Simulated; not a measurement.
# Timings for CH3FSiTe: B97 and ωB97M-V

CH3FSiTe has 7 atoms, and is taken here with a charge of +1 and with spin multiplicity 2. A run at the ωB97M-V/def2-SVP level (87 basis functions) needed 20 s, on 2 threads of an Arm Neoverse V1. Every run below took under a minute.

Neighbour distances include: Si–Te 2.43 Å, C–Te 2.23 Å, Si–C 1.86 Å, C–F 1.36 Å. Single points, computed with an electronic-structure code. Settings: unrestricted; core potential. Each run used 2 threads of an Arm Neoverse V1.
- B97 (def2-mTZVPP, 121 functions; no search from other starts; also forces): 44 s; energy −696.94091 hartree
- ωB97M-V (def2-SVP, 87 functions): 20 s; energy −696.62130 hartree

No ratio is drawn from the two times, since the runs differ in settings.

The ωB97M-V/def2-SVP run was launched with `dft run in.yaml --threads 2 --pin off --events-out ev --progress --plain --max-ram 4352MiB`.

Each time is the wall time of a single run on a shared host, where other jobs can slow it. The program was a development build of December 2026, and later builds may differ in speed. Unless noted, its times include a search for a lower state from other starts. The results hold for the settings shown, and need not be converged.
